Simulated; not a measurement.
# What PBE and r²SCAN cost for Ti2C

The system is a crystal of composition Ti2C. A run at the r²SCAN level (6 atoms, 12×10×6 k mesh) took 4.1 min, on 1 thread of an Arm Neoverse V1. Every run below took under five minutes.

Cell: 6 atoms, space group Pmmn, edges of 3.076, 4.275 and 6.059 Å, angles of 90°, 13.28 Å³ per atom. Single points with forces, stress, bands on a path, DOS, Bader charges, populations and fields on a grid, run with an electronic-structure code. Settings: a 12×10×6 k mesh; no spin polarisation. Each one ran with 1 thread of an Arm Neoverse V1.

| Method | Basis | Gap (eV) | Pressure (GPa) | Largest force (eV/Å) | Wall time |
| --- | --- | --- | --- | --- | --- |
| PBE | PAW, 420 eV | none | 0.0 | 0.003 | 2.4 min |
| r²SCAN | PAW, 500 eV | none | −1.1 | 0.093 | 4.1 min |

No ratio is drawn from the two times, since the runs differ in settings.

The r²SCAN run was launched with `dft run input.yaml --threads 1 --pin off --max-ram 2048MiB --backend cpu --events-out ev --progress --plain --runs-dir out`.

Each time is the wall time of a single run on a shared host, where other jobs can slow it. The program was a development build of December 2026, and later builds may differ in speed. The results hold for the settings shown, and need not be converged.
